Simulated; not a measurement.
# Timings for C4H8Be: HF and r²SCAN

C4H8Be (SMILES [BeH][CH2]C1CC1) has 13 atoms, and is taken here as neutral and with spin multiplicity 1. A run at the r²SCAN-D4/def2-SVP level (105 basis functions) finished in 1.6 s, on 2 threads of an Arm Neoverse V2.

Neighbour distances: C–C 1.49 to 1.51 Å, Be–C 1.73 Å, C–H 1.08 to 1.09 Å, Be–H 1.29 Å. Single points, run with an electronic-structure code. Each one ran with 2 threads of an Arm Neoverse V2.
- r²SCAN-D4 (def2-SVP, 105 functions; no search from other starts): 1.6 s; energy −171.66270 hartree
- HF (STO-3G, 33 functions): 0.12 s; energy −168.62757 hartree

No ratio is drawn from the two times, since the runs differ in settings.

The r²SCAN-D4/def2-SVP run was launched with `dft run input.yaml --threads 2 --pin off --max-ram 4350MiB --events-out events.jsonl --progress --plain --runs-dir runs`.

Each time is the wall time of a single run on a shared host, where other jobs can slow it. The program was a development build of December 2026, and later builds may differ in speed. Unless noted, its times include a search for a lower state from other starts. Results belong to these settings; their convergence is not shown here.
